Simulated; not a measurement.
# C2H5OSi at 6 levels of theory: results, times and hardware

C2H5OSi has 9 atoms, and is taken here with a charge of +1 and with spin multiplicity 1. A run at the CCSD(T)/def2-TZVPP level (205 basis functions) took 61 s, on 2 threads of an Arm Neoverse V1. Every run below took under five minutes.

Neighbour distances include: Si–O 1.57 Å, Si–C 1.77 Å, C–C 1.65 Å, O–H 0.97 Å. Single points, run with an electronic-structure code. Settings: def2-TZVPP (205 functions). Each one ran with 2 threads of an Arm Neoverse V1.
- PBE-D4: 2.2 s; energy −443.37314 hartree
- r²SCAN-D4: 4.4 s; energy −443.59242 hartree
- B3LYP-D4: 2.6 s; energy −443.73307 hartree
- PBE0-D4: 2.8 s; energy −443.40771 hartree, HOMO–LUMO gap 6.34 eV
- ωB97M-V: 9.0 s; energy −443.62125 hartree
- CCSD(T) (8 frozen orbitals): 61 s; energy −442.95121 hartree, correlation energy −0.72339 hartree

With matching settings and hardware, r²SCAN-D4 took about 2.0 times as long as PBE-D4, ωB97M-V about 4.1 times and CCSD(T) about 28 times.

The CCSD(T) run was launched with `dft run in.yaml --threads 2 --pin off --events-out ev --progress --plain --max-ram 4352MiB`.

Each time is the wall time of a single run on a host shared with other jobs, which makes it rough. The program was a development build of December 2026, and later builds may differ in speed. Unless noted, its times include a search for a lower state from other starts. The results hold for the settings shown, and need not be converged.
